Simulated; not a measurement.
# What PBE and HSE06 cost for BaIF

The system is a crystal of composition BaIF. A run at the HSE06 level (6 atoms, 4×4×2 k mesh) took 52 s, on one NVIDIA H100 GPU and 2 threads of an AMD EPYC 7R13 (Zen 3). Every run below took under five minutes.

Cell: 6 atoms, space group P4/nmm, edges of 4.671, 4.671 and 8.073 Å, angles of 90°, 29.36 Å³ per atom. Single points, computed with an electronic-structure code. Settings: no spin polarisation.
- PBE (plane waves to 420 eV with PAW; 4×4×4 mesh; also optical spectra): 58 s on 2 threads of an AMD EPYC 7R13 (Zen 3); gap 4.05 eV
- r²SCAN (plane waves to 500 eV with PAW; 4×4×4 mesh; also fields on a grid and optical spectra): 98 s on 2 threads of an AMD EPYC 7R13 (Zen 3); gap 4.53 eV
- HSE06 (plane waves to 420 eV with PAW; 4×4×2 mesh; also forces, stress and bands on a path): 52 s on one NVIDIA H100 GPU and 2 threads of an AMD EPYC 7R13 (Zen 3); gap 5.06 eV, pressure 0.1 GPa, largest force 0.032 eV/Å

No ratio to PBE is drawn for r²SCAN or HSE06, since the runs differ in hardware or settings.

The r²SCAN run was launched with `dft run input.yaml --threads 2 --pin off --max-ram 29491MiB --backend cpu --events-out ev --progress --plain --runs-dir out`.

Each time is the wall time of a single run on a host shared with other jobs, which makes it rough. Other jobs may have used the GPU too. The program was a development build of December 2026, and later builds may differ in speed. Gaps are read on the k mesh, which can miss the band edges. Results belong to these settings; their convergence is not shown here.
